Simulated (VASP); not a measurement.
# The cost of calculations on Fe

The system is a periodic cell of composition Fe. A run at the r²SCAN level (2 atoms, 5×5×5 k mesh) took 62 s in VASP, with 1 MPI rank on an Intel Xeon Platinum 8375C (Ice Lake). Every run below took under five minutes.

Starting cell: 2 atoms, edges of 2.830 Å, angles of 90°, 11.33 Å³ per atom. Relaxation of the atoms, run with VASP 6.6.1. Further output: populations. Settings: plane waves to 520 eV with PAW (Fe); a 4×4×4 k mesh; spin-polarised. PBE took 15 s with 1 MPI rank on an Intel Xeon 6975P-C (Granite Rapids). Result: no gap, net moment 4.01 μB.

Another cell: 2 atoms, edges of 2.860 Å, angles of 90°, 11.70 Å³ per atom. Single point with forces, stress, populations and fields on a grid, run with VASP 6.6.1. Settings: plane waves to 660 eV with PAW (Fe); a 5×5×5 k mesh; spin-polarised. r²SCAN took 62 s with 1 MPI rank on an Intel Xeon Platinum 8375C (Ice Lake). Result: no gap, pressure 3.3 GPa, largest force 0.175 eV/Å, net moment 5.47 μB.

The time of r²SCAN includes a first step with PBE, which took 17 s.

Each step of the r²SCAN run was launched with `mpirun -np 1 vasp_std > vasp.out`.

Each time is the wall time of a single run on a host shared with other jobs, which makes it rough. The 4×4×4 mesh is coarse, and a denser one would cost more. The results hold for the settings shown, and need not be converged.
